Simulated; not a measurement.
# How long does CCSD(T) take for C6H7Br?

C6H7Br (SMILES BrC1=CCCC=C1) has 14 atoms, and is taken here as neutral and with spin multiplicity 1. A run at the CCSD(T)/def2-SVP level (151 basis functions) finished in 89 s, on 2 threads of an Arm Neoverse V2. Every run below took under five minutes.

Neighbour distances: C–Br 1.91 Å, C–C 1.35 to 1.54 Å, C–H 1.10 to 1.12 Å. Single points, computed with an electronic-structure code. Hardware for each run: 2 threads of an Arm Neoverse V2.

| Method | Basis | Energy (hartree) | Correlation energy (hartree) | Wall time | Notes |
| --- | --- | --- | --- | --- | --- |
| MP2 | def2-TZVPP (332 functions) | −2804.99293 | −1.24928 | 22 s | 15 frozen orbitals |
| CCSD(T) | def2-SVP (151 functions) | −2804.30416 | −1.12656 | 89 s | 15 frozen orbitals |

No ratio is drawn from the two times, since the runs differ in settings.

Another geometry was used too. Neighbour distances: C–Br 1.91 Å, C–C 1.33 to 1.53 Å, C–H 1.08 to 1.10 Å. Single point, run with an electronic-structure code. Settings: def2-SVP (151 functions); no search from other starts. r²SCAN-D4 took 4.2 s on 2 threads of an Arm Neoverse V2. Result: energy −2806.34520 hartree, HOMO–LUMO gap 3.68 eV.

The CCSD(T)/def2-SVP run was launched with `dft run input.yaml --threads 2 --pin off --max-ram 5220MiB --events-out events.jsonl --progress --plain --runs-dir runs`.

Times are wall-clock times, each measured once on a shared host, where other jobs can slow it. The program was a development build of December 2026, and later builds may differ in speed. Unless noted, its times include a search for a lower state from other starts. The results hold for the settings shown, and need not be converged.
